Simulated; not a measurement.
# NbFe2Ga at 2 levels of theory: results, times and hardware

The system is a crystal of composition NbFe2Ga. A relaxation of cell and atoms at the r²SCAN level (4 atoms, 14×14×14 k mesh) needed 1.8 min, on 1 thread of an Arm Neoverse V1.

Starting cell: 4 atoms, space group Fm-3m, edges of 4.185 Å, angles of 60°, 12.95 Å³ per atom. Relaxations of cell and atoms, run with an electronic-structure code. Settings: a 14×14×14 k mesh; no spin polarisation. Each run used 1 thread of an Arm Neoverse V1.
- PBE (plane waves to 420 eV with PAW): 31 s; relaxed volume 12.94 Å³/atom, no gap
- r²SCAN (plane waves to 500 eV with PAW): 1.8 min; relaxed volume 12.64 Å³/atom, gap 0.44 eV

No cost ratio is given, since the runs differ in settings.

The r²SCAN run was launched with `dft run input.yaml --threads 1 --pin off --max-ram 2560MiB --backend cpu --events-out ev --progress --plain --runs-dir out`.

Each time is the wall time of a single run on a host shared with other jobs, which makes it rough. The times of the program are those of a development build of December 2026. Gaps are read on the k mesh, which can miss the band edges. Results belong to these settings; their convergence is not shown here.
